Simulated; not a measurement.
# What PBE and CCSD(T) cost for C3H7OSb

C3H7OSb has 12 atoms, and is taken here as neutral and with spin multiplicity 1. A run at the CCSD(T)/def2-TZVPP level (272 basis functions) finished in 1.7 min, on 4 threads of an Intel Xeon 6975P-C (Granite Rapids).

Neighbour distances include: Sb–O 2.00 Å, C–Sb 2.18 to 2.56 Å, C–O 1.43 Å, C–C 1.51 to 1.54 Å. Single points, computed with an electronic-structure code. Settings: core potential. Hardware for each run: 4 threads of an Intel Xeon 6975P-C (Granite Rapids).

| Method | Basis | Energy (hartree) | Correlation energy (hartree) | HOMO–LUMO gap (eV) | Dipole (D) | Wall time | Notes |
| --- | --- | --- | --- | --- | --- | --- | --- |
| PBE-D4 | def2-TZVPP (272 functions) | −433.82154 | – | 3.37 | 2.11 | 2.1 s | also forces |
| r²SCAN-D4 | def2-TZVPP (272 functions) | −434.04383 | – | 3.83 | 2.19 | 3.1 s | also forces |
| B3LYP-D4 | def2-TZVPP (272 functions) | −434.16080 | – | 4.96 | 2.27 | 3.7 s | also forces |
| PBE0-D4 | def2-TZVPP (272 functions) | −433.84636 | – | 5.38 | – | 2.1 s |  |
| ωB97X-V | def2-TZVPP (272 functions) | −433.98114 | – | 9.51 | – | 5.0 s |  |
| B2PLYP | def2-TZVPP (272 functions) | −433.68643 | – | – | – | 4.6 s | 8 frozen orbitals |
| MP2 | def2-QZVPP (520 functions) | −433.24882 | −1.39803 | – | – | 20 s | 8 frozen orbitals |
| CCSD(T) | def2-TZVPP (272 functions) | −433.01268 | −1.17369 | – | – | 1.7 min | 8 frozen orbitals |

At the same numerical settings on the same kind of machine, r²SCAN-D4/def2-TZVPP took about 1.5 times as long as PBE-D4/def2-TZVPP, and B3LYP-D4/def2-TZVPP about 1.8 times. No ratio to PBE-D4/def2-TZVPP is drawn for the other higher levels, since the runs differ in settings.

The CCSD(T)/def2-TZVPP run was launched with `dft run in.yaml --threads 4 --pin off --events-out ev --progress --plain --max-ram 10444MiB`.

Each time is the wall time of a single run on a host shared with other jobs, which makes it rough. The times of the program are those of a development build of December 2026. Unless noted, its times include a search for a lower state from other starts. Results belong to these settings; their convergence is not shown here.
